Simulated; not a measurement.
# What HF and r²SCAN cost for C4H5ClF2

C4H5ClF2 (SMILES CC(Cl)=C(F)CF) has 12 atoms, and is taken here as neutral and with spin multiplicity 1. A run at the r²SCAN-D4/def2-SVP level (127 basis functions) finished in 2.2 s, on 2 threads of an Intel Xeon at 2.7 GHz. Every run below took under ten seconds.

Neighbour distances: C–Cl 1.73 Å, C–F 1.35 to 1.37 Å, C–C 1.33 to 1.50 Å, C–H 1.09 to 1.10 Å. Single points, computed with an electronic-structure code. Each one ran with 2 threads of an Intel Xeon at 2.7 GHz.
- r²SCAN-D4 (def2-SVP, 127 functions; no search from other starts): 2.2 s; energy −814.66504 hartree
- HF (STO-3G, 44 functions): 0.39 s; energy −803.14577 hartree

No cost ratio is given, since the runs differ in settings.

The r²SCAN-D4/def2-SVP run was launched with `dft run input.yaml --threads 2 --pin off --max-ram 4350MiB --events-out events.jsonl --progress --plain --runs-dir runs`.

Times are wall-clock times, each measured once on a host shared with other jobs, which makes it rough. The times of the program are those of a development build of December 2026. Unless noted, its times include a search for a lower state from other starts. The results hold for the settings shown, and need not be converged.
